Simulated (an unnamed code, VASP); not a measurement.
# The cost of calculations on MoSi4

The system is a crystal of composition MoSi4. A run at the r²SCAN level (5 atoms, 8×8×8 k mesh) finished in 20 s in the unnamed code, on 1 thread of an Intel Xeon at 2.7 GHz.

Starting cell: 5 atoms, space group C2/m, edges of 4.614, 4.614 and 4.602 Å, angles of 109°, 109° and 105.7°, 15.89 Å³ per atom. Relaxation of cell and atoms, computed with VASP 6.6.1. Settings: plane waves to 600 eV with PAW (Mo_sv, Si); a 4×4×4 k mesh; no spin polarisation; PBE. Result: relaxed volume 16.35 Å³/atom, no gap.

Another cell: 5 atoms, space group Fmmm, edges of 5.854, 4.906 and 4.637 Å, angles of 75.6°, 54.3° and 50.1°, 16.24 Å³ per atom. Single point with forces and stress, computed with the unnamed code. Settings: plane waves to 500 eV with PAW; an 8×8×8 k mesh; no spin polarisation. r²SCAN took 20 s on 1 thread of an Intel Xeon at 2.7 GHz. Result: no gap, pressure −2.8 GPa, largest force 0.144 eV/Å.

The r²SCAN run was launched with `dft run input.yaml --threads 1 --pin off --max-ram 2560MiB --backend cpu --events-out ev --progress --plain --runs-dir out`.

Each time is the wall time of a single run on a shared host, where other jobs can slow it. The unnamed code was a development build of December 2026, and later builds may differ in speed. Results belong to these settings; their convergence is not shown here.
